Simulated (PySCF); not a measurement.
# C5H2F3NO at 3 levels of theory: results, times and hardware

C5H2F3NO (SMILES NC(=O)C#CC(F)=C(F)F) has 12 atoms, and is taken here as neutral and with spin multiplicity 1. An NMR calculation at the PBE0/pcSseg-1 level (180 basis functions) took 26 s in PySCF, on 1 thread of an Arm Neoverse V1. Every run below took under a minute.

Neighbour distances include: C–F 1.32 to 1.35 Å, C–O 1.21 Å, C–N 1.35 Å, C–C 1.21 to 1.45 Å. NMR calculations, computed with PySCF 2.14.0 (with in-house routines). Settings: density fitting. Each one ran with 1 thread of an Arm Neoverse V1.

| Method | Basis | Mean C shielding (ppm) | Mean H shielding (ppm) | HOMO–LUMO gap (eV) | Wall time | Notes |
| --- | --- | --- | --- | --- | --- | --- |
| BP86 | 6-31++G** (192 functions) | 77.2 | 26.90 | 3.64 | 45 s |  |
| PBE0 | pcSseg-1 (180 functions) | 59.3 | 26.75 | 5.67 | 26 s | also field gradients |
| ωB97X-D | 6-31++G** (192 functions) | 80.1 | 26.92 | 9.12 | 38 s |  |

On like hardware and at like settings, ωB97X-D/6-31++G** took about 0.84 times as long as BP86/6-31++G**. A ratio under one can come from fewer iterations or a quieter host. No ratio to BP86/6-31++G** is drawn for PBE0/pcSseg-1, since the runs differ in settings.

Each time is the wall time of a single run on a host shared with other jobs, which makes it rough. Results belong to these settings; their convergence is not shown here.
